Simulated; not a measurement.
# The cost of calculations on SiH3SO

SiH3SO has 6 atoms, and is taken here with a charge of −1 and with spin multiplicity 1. A run at the CCSD(T)/def2-TZVPPD level (190 basis functions) needed 37 s, on 2 threads of an Arm Neoverse V1.

Neighbour distances include: Si–S 2.29 Å, Si–O 1.73 Å, S–H 1.34 Å, Si–H 1.55 Å. Single points, run with an electronic-structure code. Settings: def2-TZVPPD (190 functions). Hardware for each run: 2 threads of an Arm Neoverse V1.
- PBE-D4: 2.1 s; energy −764.46265 hartree
- r²SCAN-D4: 4.3 s; energy −764.76530 hartree
- B3LYP-D4: 3.3 s; energy −764.90933 hartree
- PBE0-D4: 2.9 s; energy −764.51789 hartree, HOMO–LUMO gap 3.95 eV
- ωB97M-V: 9.5 s; energy −764.79041 hartree
- CCSD(T) (11 frozen orbitals): 37 s; energy −763.81155 hartree, correlation energy −0.62039 hartree

With matching settings and hardware, r²SCAN-D4 took about 2.1 times as long as PBE-D4, ωB97M-V about 4.6 times and CCSD(T) about 18 times.

The CCSD(T) run was launched with `dft run in.yaml --threads 2 --pin off --events-out ev --progress --plain --max-ram 4352MiB`.

Times are wall-clock times, each measured once on a shared host, where other jobs can slow it. The times of the program are those of a development build of December 2026. Unless noted, its times include a search for a lower state from other starts. The results hold for the settings shown, and need not be converged.
